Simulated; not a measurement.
# C3H6FNSi: results and run times by method

C3H6FNSi (SMILES C=NC([SiH3])=CF) has 12 atoms, and is taken here as neutral and with spin multiplicity 1. A run at the CCSD(T)/def2-TZVPP level (281 basis functions) needed 5.3 min, on 4 threads of an Arm Neoverse V1.

Neighbour distances include: Si–C 1.87 Å, C–F 1.34 Å, C–N 1.26 to 1.40 Å, C–C 1.33 Å. Single points, run with an electronic-structure code. Each one ran with 4 threads of an Arm Neoverse V1.

| Method | Basis | Energy (hartree) | Correlation energy (hartree) | HOMO–LUMO gap (eV) | Dipole (D) | Wall time | Notes |
| --- | --- | --- | --- | --- | --- | --- | --- |
| PBE-D4 | def2-TZVPP (281 functions) | −561.61664 | – | 3.64 | 1.24 | 2.9 s | also forces |
| r²SCAN-D4 | def2-TZVPP (281 functions) | −561.90367 | – | 4.06 | 1.31 | 6.0 s | also forces |
| B3LYP-D4 | def2-TZVPP (281 functions) | −562.11578 | – | 5.49 | 1.36 | 6.0 s | also forces |
| PBE0-D4 | def2-TZVPP (281 functions) | −561.65271 | – | 5.94 | – | 3.7 s |  |
| ωB97X-V | def2-TZVPP (281 functions) | −561.93897 | – | 10.52 | – | 9.5 s |  |
| B2PLYP | def2-TZVPP (281 functions) | −561.74941 | – | – | – | 7.5 s | 10 frozen orbitals |
| MP2 | def2-QZVPP (535 functions) | −561.12024 | −1.12316 | – | – | 39 s | 10 frozen orbitals |
| CCSD(T) | def2-TZVPP (281 functions) | −561.11008 | −1.13405 | – | – | 5.3 min | 10 frozen orbitals |

With matching settings and hardware, r²SCAN-D4/def2-TZVPP took about 2.1 times as long as PBE-D4/def2-TZVPP, and B3LYP-D4/def2-TZVPP about 2.1 times. No ratio to PBE-D4/def2-TZVPP is drawn for the other higher levels, since the runs differ in settings.

The CCSD(T)/def2-TZVPP run was launched with `dft run in.yaml --threads 4 --pin off --events-out ev --progress --plain --max-ram 10444MiB`.

Times are wall-clock times, each measured once on a shared host, where other jobs can slow it. The program was a development build of December 2026, and later builds may differ in speed. Unless noted, its times include a search for a lower state from other starts. The results hold for the settings shown, and need not be converged.
